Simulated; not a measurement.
# What PBE and PBE0 cost for BH4O3Cl

BH4O3Cl has 9 atoms, and is taken here as neutral and with spin multiplicity 1. A geometry optimisation at the PBE0/def2-SVP level (94 basis functions) took 25 s, on 2 threads of an Intel Xeon Platinum 8488C (Sapphire Rapids). Every run below took under five minutes.

Neighbour distances at the start: B–O 1.35 to 1.44 Å, Cl–H 1.31 Å, O–H 0.96 Å. No bond of normal length joins BH3O3 and HCl, which come within 2.26 Å. Geometry optimisation, run with an electronic-structure code. Settings: def2-SVP (94 functions). PBE0 took 25 s on 2 threads of an Intel Xeon Platinum 8488C (Sapphire Rapids). Result: energy −712.54708 hartree, dipole 2.14 D.

Neighbour distances at the start: B–O 1.37 to 1.40 Å, Cl–H 1.34 Å, O–H 0.97 Å. No bond of normal length joins BH3O3 and HCl, which come within 2.20 Å. Geometry optimisation, run with an electronic-structure code. Settings: def2-SVP (94 functions). PBE took 83 s on 2 threads of an Intel Xeon at 2.5 GHz (Skylake/Cascade Lake). Result: energy −712.48725 hartree, dipole 3.76 D.

The PBE0 run was launched with `dft run input.yaml --threads 2 --pin off --max-ram 3072MiB --backend cpu --events-out ev --progress --plain --runs-dir out`.

Each time is the wall time of a single run on a host shared with other jobs, which makes it rough. The times of the program are those of a development build of December 2026. Unless noted, its times include a search for a lower state from other starts. Results belong to these settings; their convergence is not shown here.
